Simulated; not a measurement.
How long does CCSD(T) take for CH7SbSi?

CH7SbSi (SMILES [SiH3][CH2][SbH2]) has 10 atoms, and is taken here as neutral and with spin multiplicity 1. A run at the CCSD(T)/def2-TZVPP level (221 basis functions) finished in 2.7 min, on 2 threads of an Arm Neoverse V1. Every run below took under five minutes.

Neighbour distances include: C–Sb 2.17 Å, Si–C 1.86 Å, Sb–H 1.71 Å, Si–H 1.49 Å. Single points, computed with an electronic-structure code. Settings: core potential. Each one ran with 2 threads of an Arm Neoverse V1.

Method     Basis                       Energy (hartree)  Correlation energy (hartree)  HOMO–LUMO gap (eV)  Dipole (D)  Wall time  Notes
BLYP-D4    def2-TZVPP (221 functions)  −571.99428        –                             4.78                –           3.1 s
revPBE-D4  def2-TZVPP (221 functions)  −572.06115        –                             4.85                –           3.0 s
B97M-V     def2-TZVPP (221 functions)  −571.99476        –                             5.13                –           14 s
r²SCAN-D4  def2-TZVPP (221 functions)  −572.10675        –                             5.32                1.05        7.0 s      also forces
BHLYP-D4   def2-TZVPP (221 functions)  −571.98217        –                             8.18                –           4.7 s
HSE06-D4   def2-TZVPP (221 functions)  −571.88915        –                             5.80                –           4.9 s
PBE0-D4    def2-TZVPP (221 functions)  −571.90134        –                             6.55                –           4.5 s
PBE-QIDH   def2-TZVPP (221 functions)  −571.60606        –                             –                   –           8.5 s      10 frozen orbitals
MP2        def2-QZVPP (419 functions)  −571.08518        −0.93001                      –                   –           28 s       10 frozen orbitals
RPA@PBE    def2-TZVPP (221 functions)  −571.19253        −1.09677                      –                   –           8.0 s      10 frozen orbitals
CCSD(T)    def2-TZVPP (221 functions)  −570.87173        −0.72967                      –                   –           2.7 min    10 frozen orbitals

With matching settings and hardware, PBE-QIDH/def2-TZVPP took about 2.8 times as long as BLYP-D4/def2-TZVPP, RPA@PBE/def2-TZVPP about 2.6 times and CCSD(T)/def2-TZVPP about 53 times. No ratio to BLYP-D4/def2-TZVPP is drawn for r²SCAN-D4/def2-TZVPP or MP2/def2-QZVPP, since the runs differ in settings.

The CCSD(T)/def2-TZVPP run was launched with:
    dft run in.yaml --threads 2 --pin off --events-out ev --progress --plain --max-ram 4352MiB

Times are wall-clock times, each measured once on a host shared with other jobs, which makes it rough. The times of the program are those of a development build of December 2026. Unless noted, its times include a search for a lower state from other starts. Results belong to these settings; their convergence is not shown here.
